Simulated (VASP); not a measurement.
# Timings for Cl: PBEsol and r²SCAN

The system is a crystal of composition Cl. A relaxation of cell and atoms at the r²SCAN level (1 atom, 8×8×8 k mesh) needed 8.8 min in VASP, with 1 MPI rank on an Intel Xeon 6975P-C (Granite Rapids). Every run below took under ten minutes.

Starting cell: 1 atom, space group I4/mmm, edges of 3.519 Å, angles of 122.4°, 122.4° and 85.8°, 29.60 Å³ per atom. Relaxations of cell and atoms, run with VASP 6.6.1. Settings: an 8×8×8 k mesh; no spin polarisation.
- PBEsol (plane waves to 500 eV with PAW (Cl)): 2.3 min with 1 MPI rank on an Intel Xeon; relaxed volume 22.79 Å³/atom, no gap
- r²SCAN (plane waves to 600 eV with PAW (Cl)): 8.8 min with 1 MPI rank on an Intel Xeon 6975P-C (Granite Rapids); relaxed volume 23.36 Å³/atom, no gap

No ratio is drawn from the two times, since the runs differ in hardware and settings. The time of r²SCAN includes a first step with PBE, which took 3.8 s.

Each step of the r²SCAN run was launched with `mpirun -np 1 vasp_std > vasp.out`.

Each time is the wall time of a single run on a host shared with other jobs, which makes it rough. Results belong to these settings; their convergence is not shown here.
